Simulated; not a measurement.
How long does r²SCAN take for NaSiOClF?

NaSiOClF has 5 atoms, and is taken here as neutral and with spin multiplicity 2. A run at the r²SCAN-D4/def2-SVP level (79 basis functions) needed 16 s, on 1 thread of an Intel Xeon at 2.5 GHz (Skylake/Cascade Lake). Every run below took under a minute.

Neighbour distances include: Si–Cl 2.02 Å, Na–Si 2.77 Å, Si–F 1.62 Å, Si–O 1.53 Å. Single points, run with an electronic-structure code. Settings: unrestricted. Each one ran with 1 thread of an Intel Xeon at 2.5 GHz (Skylake/Cascade Lake).

Method     Basis                    Energy (hartree)  Wall time  Notes
r²SCAN-D4  def2-SVP (79 functions)  −1086.60413       16 s       no search from other starts
HF         STO-3G (37 functions)    −1071.97281       3.6 s

No cost ratio is given, since the runs differ in settings. A busy host probably lengthened the runs of r²SCAN-D4/def2-SVP and HF/STO-3G.

The r²SCAN-D4/def2-SVP run was launched with:
    dft run input.yaml --threads 1 --pin off --max-ram 2610MiB --events-out events.jsonl --progress --plain --runs-dir runs

Each time is the wall time of a single run on a shared host, where other jobs can slow it. The program was a development build of December 2026, and later builds may differ in speed. Unless noted, its times include a search for a lower state from other starts. Results belong to these settings; their convergence is not shown here.
